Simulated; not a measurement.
# What PBEsol and HSE06 cost for AuSi24

The system is a supercell of composition AuSi24 with a charge of +1 per cell. A run at the HSE06 level (25 atoms, 1×1×1 shifted k mesh) needed 9.0 s, on one NVIDIA H100 GPU and 4 threads of an AMD EPYC 7R13 (Zen 3). Every run below took under a minute.

Cell: 25 atoms, edges of 7.683, 7.683 and 11.525 Å, angles of 60°, 19.24 Å³ per atom. Single point with forces, populations and analysis of states, run with an electronic-structure code. Settings: plane waves to 420 eV with PAW; a 1×1×1 shifted k mesh; no spin polarisation; symmetry off. HSE06 took 9.0 s on one NVIDIA H100 GPU and 4 threads of an AMD EPYC 7R13 (Zen 3). Result: largest force 0.151 eV/Å.

At one k point in this cell, the results of HSE06 may be off.

Starting cell: 25 atoms, edges of 7.683, 7.683 and 11.525 Å, angles of 60°, 19.24 Å³ per atom. Its atoms' positions may differ from those above. Relaxation of the atoms, computed with an electronic-structure code. Further output: populations. Settings: plane waves to 420 eV with PAW; a 1×1×1 shifted k mesh; no spin polarisation; symmetry off. PBEsol took 16 s on one NVIDIA H100 GPU and 4 threads of an AMD EPYC 7R13 (Zen 3). Result: gap 0.66 eV.

The HSE06 run was launched with `dft run in.yaml --threads 4 --pin off --max-ram 61750MiB --runs-dir r --events-out ev --progress --plain --backend cuda --devices 0, --max-vram 37GiB`.

Each time is the wall time of a single run on a shared host, where other jobs can slow it. Other jobs may have used the GPU too. The times of the program are those of a development build of December 2026. Gaps lie between the cell's highest filled and lowest empty level on the k mesh. The 1×1×1 mesh is coarse, and a denser one would cost more. Results belong to these settings; their convergence is not shown here.
